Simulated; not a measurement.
# GaPHO at 12 levels of theory: results, times and hardware

GaPHO has 4 atoms, and is taken here with a charge of +1 and with spin multiplicity 3, which need not be its ground state. A run at the CCSDT(Q)/cc-pVDZ level (64 basis functions) took 1.8 min, on 1 thread of an Arm Neoverse V2.

Neighbour distances: Ga–O 1.81 Å, P–O 1.60 Å, Ga–H 1.61 Å. Single points, computed with an electronic-structure code. Settings: cc-pVDZ (64 functions); unrestricted. Hardware for each run: 1 thread of an Arm Neoverse V2.

| Method | Energy (hartree) | Correlation energy (hartree) | Wall time | Notes |
| --- | --- | --- | --- | --- |
| PBE | −2341.12969 | – | 19 s |  |
| revPBE | −2341.43144 | – | 20 s |  |
| r²SCAN | −2341.57556 | – | 1.9 min | also forces |
| HF | −2339.10660 | – | 12 s |  |
| B3LYP | −2341.72080 | – | 30 s |  |
| PBE0 | −2341.18638 | – | 31 s | also forces |
| ωB97X-V | −2341.38564 | – | 45 s |  |
| B2PLYP | −2341.05091 | – | 18 s | 20 frozen orbitals |
| MP2 | −2339.41538 | −0.30878 | 15 s | 20 frozen orbitals; also forces |
| RPA@PBE | −2339.59167 | −0.55447 | 26 s | 20 frozen orbitals |
| CCSD(T) | −2339.45114 | −0.34454 | 80 s | 20 frozen orbitals; also forces |
| CCSDT(Q) | −2339.45362 | −0.34701 | 1.8 min | 20 frozen orbitals |

No ratio to PBE is drawn for the higher levels, because of different settings or searches for a lower state. CCSDT(Q) lies 2.48 millihartree below CCSD(T).

The CCSDT(Q) run was launched with `dft run in.yaml --threads 1 --pin off --events-out ev --progress --plain --max-ram 2393MiB`.

Each time is the wall time of a single run on a host shared with other jobs, which makes it rough. The times of the program are those of a development build of December 2026. Unless noted, its times include a search for a lower state from other starts. The results hold for the settings shown, and need not be converged.
